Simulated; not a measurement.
# The cost of calculations on Hf6Ga2O15

The system is a periodic cell of composition Hf6Ga2O15. A relaxation of cell and atoms at the r²SCAN level (23 atoms, 2×4×4 k mesh) finished in 8.9 min, on 8 threads of an Arm Neoverse V1. Every run below took under ten minutes.

Starting cell: 23 atoms, space group P1, edges of 10.188, 5.151 and 5.276 Å, angles of 90°, 99.6° and 90°, 11.87 Å³ per atom. Relaxations of cell and atoms, run with an electronic-structure code. Settings: a 2×4×4 k mesh; no spin polarisation.

| Method | Basis | Relaxed volume (Å³/atom) | Gap (eV) | Wall time | Hardware |
| --- | --- | --- | --- | --- | --- |
| PBE | PAW (an earlier set), 420 eV | 12.42 | 3.62 | 3.1 min | 8 threads, Intel Xeon Platinum 8488C (Sapphire Rapids) |
| PBEsol | PAW (an earlier set), 420 eV | 11.96 | 3.58 | 3.1 min | 8 threads, Intel Xeon Platinum 8488C (Sapphire Rapids) |
| r²SCAN | PAW (an earlier set), 500 eV | 12.05 | 4.31 | 8.9 min | 8 threads, Arm Neoverse V1 |

No ratio to PBE is drawn for r²SCAN, since the runs differ in hardware and settings.

The r²SCAN run was launched with `dft run input.yaml --threads 8 --pin off --max-ram 24576MiB --backend cpu --events-out ev --progress --plain --runs-dir out`.

Times are wall-clock times, each measured once on a host shared with other jobs, which makes it rough. The times of the program are those of a development build of December 2026. Gaps are read on the k mesh, which can miss the band edges. The results hold for the settings shown, and need not be converged.
